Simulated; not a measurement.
The cost of calculations on C24H8CrN16

C24H8CrN16 has 49 atoms, and is taken here with a charge of +1 and with spin multiplicity 4, which need not be its ground state. A run at the PBE0-D4/def2-SVP level (631 basis functions) took 15 s, on one NVIDIA H100 GPU and 2 threads of an AMD EPYC 7R13 (Zen 3).

Neighbour distances: Cr–N 1.99 Å, C–N 1.32 to 1.38 Å, C–C 1.41 to 1.46 Å, C–H 1.10 Å. Single points, computed with an electronic-structure code. Settings: def2-SVP (631 functions); unrestricted; no search from other starts; density fitting. Each run used one NVIDIA H100 GPU and 2 threads of an AMD EPYC 7R13 (Zen 3).

Method     Energy (hartree)  Wall time  Notes
PBE-D4     −2836.17172       22 s       started from an earlier run
r²SCAN-D4  −2837.37287       23 s       started from an earlier run
PBE0-D4    −2836.17395       15 s

No ratio to PBE-D4 is drawn for r²SCAN-D4 or PBE0-D4, because of different settings or a start from an earlier run. ⟨S²⟩ of the unrestricted determinant reaches 4.79, against 3.75 for a pure spin state.

The PBE0-D4 run was launched with:
    dft run in.yaml --threads 2 --pin off --events-out ev --progress --plain --max-ram 31744MiB --backend cuda --devices 0, --max-vram 18GiB

Each time is the wall time of a single run on a shared host, where other jobs can slow it. Other jobs may have used the GPU too. The program was a development build of December 2026, and later builds may differ in speed. The results hold for the settings shown, and need not be converged.
